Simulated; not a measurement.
# What r²SCAN and CCSD(T) cost for GeSiHSBr

GeSiHSBr (SMILES [Br][Ge]1=[SiH][S]1) has 5 atoms, and is taken here as neutral and with spin multiplicity 1. A run at the CCSD(T)/def2-SVP level (105 basis functions) took 33 s, on 1 thread of an AMD EPYC (Zen 3). Every run below took under a minute.

Neighbour distances include: Ge–Br 2.41 Å, Ge–S 2.56 Å, Ge–Si 2.50 Å, Si–S 2.05 Å. Single points, computed with an electronic-structure code. Hardware for each run: 1 thread of an AMD EPYC (Zen 3).
- PBE0 (def2-TZVPD, 209 functions; also forces): 46 s; energy −5338.70601 hartree, HOMO–LUMO gap 4.06 eV, dipole 2.91 D
- MP2 (def2-TZVPP, 194 functions; 28 frozen orbitals): 25 s; energy −5335.68043 hartree, correlation energy −0.78770 hartree
- CCSD(T) (def2-SVP, 105 functions; 28 frozen orbitals): 33 s; energy −5334.77292 hartree, correlation energy −0.70338 hartree

No ratio to PBE0/def2-TZVPD is drawn for MP2/def2-TZVPP or CCSD(T)/def2-SVP, since the runs differ in settings.

Another geometry was used too. Neighbour distances include: Ge–Br 2.39 Å, Ge–S 2.44 Å, Ge–Si 2.48 Å, Si–S 2.10 Å. Single point, computed with an electronic-structure code. Settings: def2-SVP (105 functions); no search from other starts. r²SCAN-D4 took 8.8 s on 1 thread of an AMD EPYC (Zen 3). Result: energy −5338.64760 hartree, HOMO–LUMO gap 2.52 eV.

The CCSD(T)/def2-SVP run was launched with `dft run input.yaml --threads 1 --pin off --max-ram 2610MiB --events-out events.jsonl --progress --plain --runs-dir runs`.

Times are wall-clock times, each measured once on a shared host, where other jobs can slow it. The times of the program are those of a development build of December 2026. Unless noted, its times include a search for a lower state from other starts. Results belong to these settings; their convergence is not shown here.
